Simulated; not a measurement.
What PBE and CCSD(T) cost for CH2OSSi

CH2OSSi has 6 atoms, and is taken here as neutral and with spin multiplicity 1. A run at the CCSD(T)/def2-TZVPP level (174 basis functions) took 64 s, on 2 threads of an Arm Neoverse N1.

Neighbour distances include: Si–S 2.19 Å, Si–C 1.90 Å, C–O 1.13 Å, S–H 1.34 Å. Single points, computed with an electronic-structure code. Settings: def2-TZVPP (174 functions). Hardware for each run: 2 threads of an Arm Neoverse N1.

Method     Energy (hartree)  Correlation energy (hartree)  HOMO–LUMO gap (eV)  Wall time  Notes
PBE-D4     −801.83272        –                             –                   3.1 s
r²SCAN-D4  −802.15545        –                             –                   6.5 s
B3LYP-D4   −802.31332        –                             –                   4.7 s
PBE0-D4    −801.88078        –                             4.64                4.2 s
ωB97M-V    −802.19141        –                             –                   14 s
CCSD(T)    −801.13154        −0.72646                      –                   64 s       12 frozen orbitals

At the same numerical settings on the same kind of machine, r²SCAN-D4 took about 2.1 times as long as PBE-D4, ωB97M-V about 4.6 times and CCSD(T) about 21 times.

The CCSD(T) run was launched with:
    dft run in.yaml --threads 2 --pin off --events-out ev --progress --plain --max-ram 4352MiB

Times are wall-clock times, each measured once on a shared host, where other jobs can slow it. The program was a development build of December 2026, and later builds may differ in speed. Unless noted, its times include a search for a lower state from other starts. Results belong to these settings; their convergence is not shown here.
